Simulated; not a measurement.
# C8H8 at 3 levels of theory: results, times and hardware

C8H8 (SMILES C=c1ccccc1=C) has 16 atoms, and is taken here as neutral and with spin multiplicity 1. A geometry optimisation at the PBE0-D4/def2-TZVP level (296 basis functions) needed 1.8 min, on 4 threads of an Intel Xeon at 2.5 GHz (Skylake/Cascade Lake). Every run below took under five minutes.

Neighbour distances at the start: C–C 1.36 to 1.50 Å, C–H 1.10 Å. Geometry optimisations, computed with an electronic-structure code.

| Method | Basis | Energy (hartree) | Dipole (D) | Wall time | Hardware |
| --- | --- | --- | --- | --- | --- |
| PBE-D4 | def2-SVP (152 functions) | −308.99113 | 0.04 | 3.3 s | 4 threads, AMD EPYC 9R45 (Zen 5) |
| HF | 6-31G* (136 functions) | −307.53947 | 0.09 | 6.0 s | 4 threads, AMD EPYC 9R45 (Zen 5) |
| PBE0-D4 | def2-TZVP (296 functions) | −309.34652 | 0.07 | 1.8 min | 4 threads, Intel Xeon at 2.5 GHz (Skylake/Cascade Lake) |

No ratio to PBE-D4/def2-SVP is drawn for PBE0-D4/def2-TZVP, since the runs differ in hardware and settings.

The PBE0-D4/def2-TZVP run was launched with `dft run input.yaml --threads 4 --pin off --max-ram 10240MiB --backend cpu --events-out ev --progress --plain --runs-dir out`.

Times are wall-clock times, each measured once on a shared host, where other jobs can slow it. The program was a development build of December 2026, and later builds may differ in speed. Unless noted, its times include a search for a lower state from other starts. Results belong to these settings; their convergence is not shown here.
